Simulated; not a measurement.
What PBEsol and HSE06 cost for Ba8CaHf7O24

The system is a supercell of composition Ba8CaHf7O24 with a charge of −2 per cell. A run at the HSE06 level (40 atoms, 1×1×1 shifted k mesh) needed 2.8 min, on 7 threads of an Arm Neoverse V2. Every run below took under five minutes.

Cell: 40 atoms, edges of 8.315 Å, angles of 90°, 14.37 Å³ per atom. Single point with forces, populations and analysis of states, run with an electronic-structure code. Settings: plane waves to 420 eV with PAW; a 1×1×1 shifted k mesh; no spin polarisation; symmetry off. HSE06 took 2.8 min on 7 threads of an Arm Neoverse V2. Result: gap 5.93 eV, largest force 0.155 eV/Å.

Starting cell: 40 atoms, edges of 8.315 Å, angles of 90°, 14.37 Å³ per atom. Its atoms' positions may differ from those above. Relaxation of the atoms, computed with an electronic-structure code. Further output: populations. Settings: plane waves to 420 eV with PAW; a 1×1×1 shifted k mesh; no spin polarisation; symmetry off. PBEsol took 34 s on 7 threads of an Arm Neoverse V2. Result: gap 4.20 eV.

The HSE06 run was launched with:
    dft run in.yaml --threads 7 --pin off --max-ram 13300MiB --runs-dir r --events-out ev --progress --plain

Times are wall-clock times, each measured once on a shared host, where other jobs can slow it. The program was a development build of December 2026, and later builds may differ in speed. Gaps lie between the cell's highest filled and lowest empty level on the k mesh. The 1×1×1 mesh is coarse, and a denser one would cost more. The results hold for the settings shown, and need not be converged.
